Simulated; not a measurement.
# What HF and r²SCAN cost for C2HBSi

C2HBSi has 5 atoms, and is taken here as neutral and with spin multiplicity 1. A run at the r²SCAN-D4/def2-SVP level (65 basis functions) needed 2.8 s, on 1 thread of an Intel Xeon at 2.5 GHz (Skylake/Cascade Lake). Every run below took under ten seconds.

Neighbour distances: Si–C 1.80 Å, C–C 1.38 Å, B–C 1.50 to 1.53 Å, B–H 1.16 Å. Single points, computed with an electronic-structure code. Each one ran with 1 thread of an Intel Xeon at 2.5 GHz (Skylake/Cascade Lake).
- r²SCAN-D4 (def2-SVP, 65 functions; no search from other starts): 2.8 s; energy −390.69032 hartree
- HF (STO-3G, 25 functions): 0.43 s; energy −385.09826 hartree

No cost ratio is given, since the runs differ in settings.

The r²SCAN-D4/def2-SVP run was launched with `dft run input.yaml --threads 1 --pin off --max-ram 2610MiB --events-out events.jsonl --progress --plain --runs-dir runs`.

Each time is the wall time of a single run on a host shared with other jobs, which makes it rough. The program was a development build of December 2026, and later builds may differ in speed. Unless noted, its times include a search for a lower state from other starts. The results hold for the settings shown, and need not be converged.
